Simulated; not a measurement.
# Timings for LaY3N4: PBE, HSE06 and more

The system is a crystal of composition LaY3N4. A run at the HSE06 level (8 atoms, 6×6×2 k mesh) needed 62 s, on 4 threads of an AMD EPYC 9R45 (Zen 5). Every run below took under five minutes.

Cell: 8 atoms, space group P3m1, edges of 4.047, 4.047 and 10.367 Å, angles of 90°, 90° and 120°, 18.38 Å³ per atom. Single points with forces, stress and bands on a path, computed with an electronic-structure code. Settings: no spin polarisation. Each run used 4 threads of an AMD EPYC 9R45 (Zen 5).

| Method | Basis | k mesh | Gap (eV) | Pressure (GPa) | Largest force (eV/Å) | Wall time | Notes |
| --- | --- | --- | --- | --- | --- | --- | --- |
| PBE | PAW, 420 eV | 12×12×4 | 1.63 | 0.7 | 0.042 | 4.5 s |  |
| r²SCAN | PAW, 500 eV | 12×12×4 | 1.86 | 0.0 | 0.002 | 5.9 s |  |
| HSE06 | PAW, 420 eV | 6×6×2 | 2.46 | −1.1 | 0.116 | 62 s |  |
| PBE0 | PAW, 420 eV | 6×6×2 | 3.16 | −1.0 | 0.115 | 62 s | also fields on a grid |

No ratio to PBE is drawn for r²SCAN, HSE06 or PBE0, since the runs differ in settings.

Starting cell: 8 atoms, space group P3m1, edges of 4.045, 4.045 and 10.451 Å, angles of 90°, 90° and 120°, 18.51 Å³ per atom. Relaxation of cell and atoms, computed with an electronic-structure code. Settings: plane waves to 500 eV with PAW; a 6×6×2 k mesh; no spin polarisation. r²SCAN took 12 s on 4 threads of an AMD EPYC 9R45 (Zen 5). Result: relaxed volume 18.38 Å³/atom, gap 1.86 eV.

The HSE06 run was launched with `dft run input.yaml --threads 4 --pin off --max-ram 6451MiB --backend cpu --events-out ev --progress --plain --runs-dir out`.

Times are wall-clock times, each measured once on a host shared with other jobs, which makes it rough. The program was a development build of December 2026, and later builds may differ in speed. Gaps are read on the k mesh, which can miss the band edges. Results belong to these settings; their convergence is not shown here.
